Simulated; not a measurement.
# What PBEsol and HSE06 cost for Ba8Ti8HO23

The system is a supercell of composition Ba8Ti8HO23 with a charge of −1 per cell. A run at the HSE06 level (40 atoms, 1×1×1 shifted k mesh) needed 2.7 min, on 7 threads of an Arm Neoverse V2. Every run below took under five minutes.

Cell: 40 atoms, edges of 7.940 Å, angles of 90°, 12.52 Å³ per atom. Single point with forces, populations and analysis of states, run with an electronic-structure code. Settings: plane waves to 420 eV with PAW; a 1×1×1 shifted k mesh; no spin polarisation; symmetry off. HSE06 took 2.7 min on 7 threads of an Arm Neoverse V2. Result: gap 0.46 eV, largest force 0.175 eV/Å.

At one k point in this cell, the results of HSE06 may be off.

Starting cell: 40 atoms, edges of 7.940 Å, angles of 90°, 12.52 Å³ per atom. Its atoms' positions may differ from those above. Relaxation of the atoms, run with an electronic-structure code. Further output: populations. Settings: plane waves to 420 eV with PAW; a 1×1×1 shifted k mesh; no spin polarisation; symmetry off. PBEsol took 45 s on 7 threads of an Arm Neoverse V2. Result: gap 0.06 eV.

The HSE06 run was launched with `dft run in.yaml --threads 7 --pin off --max-ram 13300MiB --runs-dir r --events-out ev --progress --plain`.

Times are wall-clock times, each measured once on a shared host, where other jobs can slow it. The times of the program are those of a development build of December 2026. Gaps lie between the cell's highest filled and lowest empty level on the k mesh. The 1×1×1 mesh is coarse, and a denser one would cost more. The results hold for the settings shown, and need not be converged.
